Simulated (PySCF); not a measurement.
Timings for C13H12: PBE and PBE0

C13H12 (SMILES C=CC1=CC2CC1c1ccccc12) has 25 atoms, and is taken here as neutral and with spin multiplicity 1. An NMR calculation at the PBE0/pcSseg-1 level (281 basis functions) took 26 s in PySCF, on 2 threads of an AMD EPYC 9R45 (Zen 5). Every run below took under a minute.

Neighbour distances: C–C 1.34 to 1.55 Å, C–H 1.09 to 1.10 Å. NMR calculations, run with PySCF 2.14.0 (with in-house routines). Settings: pcSseg-1 (281 functions); density fitting. Hardware for each run: 2 threads of an AMD EPYC 9R45 (Zen 5).

Method  Mean C shielding (ppm)  Mean H shielding (ppm)  HOMO–LUMO gap (eV)  Wall time  Notes
PBE     59.6                    25.84                   3.37                36 s
PBE0    62.7                    25.86                   5.19                26 s       also field gradients

No ratio is drawn from the two times, since the runs differ in settings.

Times are wall-clock times, each measured once on a shared host, where other jobs can slow it. Results belong to these settings; their convergence is not shown here.
